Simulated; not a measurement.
CH3B2ClF: results and run times by method

CH3B2ClF has 8 atoms, and is taken here with a charge of +1 and with spin multiplicity 1. A run at the r²SCAN-D4/def2-SVP level (89 basis functions) finished in 4.8 s, on 1 thread of an AMD EPYC (Zen 3). Every run below took under ten seconds.

Neighbour distances include: B–Cl 1.78 Å, B–F 1.25 Å, B–C 1.42 to 1.48 Å, Cl–H 1.28 Å. Single points, computed with an electronic-structure code. Each one ran with 1 thread of an AMD EPYC (Zen 3).

Method     Basis                    Energy (hartree)  HOMO–LUMO gap (eV)  Wall time  Notes
r²SCAN-D4  def2-SVP (89 functions)  −648.95046        4.82                4.8 s      no search from other starts
HF         STO-3G (32 functions)    −640.26891        –                   0.88 s

No ratio is drawn from the two times, since the runs differ in settings.

The r²SCAN-D4/def2-SVP run was launched with:
    dft run input.yaml --threads 1 --pin off --max-ram 2610MiB --events-out events.jsonl --progress --plain --runs-dir runs

Each time is the wall time of a single run on a host shared with other jobs, which makes it rough. The times of the program are those of a development build of December 2026. Unless noted, its times include a search for a lower state from other starts. The results hold for the settings shown, and need not be converged.
